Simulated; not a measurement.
# BGeSi3H11: results and run times by method

BGeSi3H11 (SMILES B[SiH]([SiH3])[SiH2][GeH3]) has 16 atoms, and is taken here as neutral and with spin multiplicity 1. A run at the CCSD(T)/def2-SVP level (155 basis functions) took 73 s, on 2 threads of an Intel Xeon at 2.5 GHz (Skylake/Cascade Lake). Every run below took under five minutes.

Neighbour distances include: Ge–Si 2.40 Å, Si–Si 2.37 Å, B–Si 2.00 Å, Ge–H 1.54 Å. Single points, run with an electronic-structure code. Hardware for each run: 2 threads of an Intel Xeon at 2.5 GHz (Skylake/Cascade Lake).
- MP2 (def2-TZVPP, 359 functions; 25 frozen orbitals): 44 s; energy −2973.99823 hartree, correlation energy −0.74379 hartree
- CCSD(T) (def2-SVP, 155 functions; 25 frozen orbitals): 73 s; energy −2973.38885 hartree, correlation energy −0.73190 hartree

No ratio is drawn from the two times, since the runs differ in settings.

Another geometry was used too. Neighbour distances include: Ge–Si 2.34 Å, Si–Si 2.34 to 2.35 Å, B–Si 1.94 Å, Ge–H 1.50 Å. Single point, computed with an electronic-structure code. Settings: def2-SVP (155 functions); no search from other starts. r²SCAN-D4 took 5.7 s on 2 threads of an Intel Xeon at 2.5 GHz (Skylake/Cascade Lake). Result: energy −2976.23265 hartree, HOMO–LUMO gap 3.92 eV.

The CCSD(T)/def2-SVP run was launched with `dft run input.yaml --threads 2 --pin off --max-ram 5220MiB --events-out events.jsonl --progress --plain --runs-dir runs`.

Each time is the wall time of a single run on a shared host, where other jobs can slow it. The program was a development build of December 2026, and later builds may differ in speed. Unless noted, its times include a search for a lower state from other starts. The results hold for the settings shown, and need not be converged.
